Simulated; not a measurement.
# How long does r²SCAN take for GeH2SO?

GeH2SO (SMILES O[S]#[GeH]) has 5 atoms, and is taken here as neutral and with spin multiplicity 1. A run at the r²SCAN-D4/def2-SVP level (74 basis functions) finished in 1.7 s, on 1 thread of an Arm Neoverse V1. Every run below took under ten seconds.

Neighbour distances: Ge–S 2.19 Å, S–O 1.71 Å, Ge–H 1.62 Å, O–H 0.96 Å. Single points, run with an electronic-structure code. Hardware for each run: 1 thread of an Arm Neoverse V1.
- r²SCAN-D4 (def2-SVP, 74 functions; no search from other starts): 1.7 s; energy −2551.07330 hartree
- HF (STO-3G, 34 functions): 0.20 s; energy −2519.86398 hartree

No ratio is drawn from the two times, since the runs differ in settings.

The r²SCAN-D4/def2-SVP run was launched with `dft run input.yaml --threads 1 --pin off --max-ram 2610MiB --events-out events.jsonl --progress --plain --runs-dir runs`.

Times are wall-clock times, each measured once on a shared host, where other jobs can slow it. The times of the program are those of a development build of December 2026. Unless noted, its times include a search for a lower state from other starts. The results hold for the settings shown, and need not be converged.
